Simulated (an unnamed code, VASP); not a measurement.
# Timings for Al2SbP3: r²SCAN

The system is a crystal of composition Al2SbP3. A relaxation of cell and atoms at the r²SCAN+rVV10 level (6 atoms, 10×10×10 k mesh) needed 2.7 min in the unnamed code, on 2 threads of an Arm Neoverse V1.

Starting cell: 6 atoms, space group Immm, edges of 8.059 Å, angles of 160.1°, 143.1° and 42.2°, 17.77 Å³ per atom. Relaxation of cell and atoms, run with the unnamed code. Settings: plane waves to 500 eV with PAW; a 10×10×10 k mesh; no spin polarisation. r²SCAN+rVV10 took 2.7 min on 2 threads of an Arm Neoverse V1. Result: relaxed volume 17.91 Å³/atom, no gap.

The cell is the same as at the start above. Single point with forces, stress and fields on a grid, computed with VASP 6.6.1. Settings: plane waves to 500 eV with PAW (Al, P, Sb); a 6×6×6 k mesh; no spin polarisation; PBEsol. Result: no gap, pressure 0.2 GPa, largest force 0.010 eV/Å.

The r²SCAN+rVV10 run was launched with `dft run input.yaml --threads 2 --pin off --max-ram 2211MiB --backend cpu --events-out ev --progress --plain --runs-dir out`.

Each time is the wall time of a single run on a shared host, where other jobs can slow it. The unnamed code was a development build of December 2026, and later builds may differ in speed. Results belong to these settings; their convergence is not shown here.
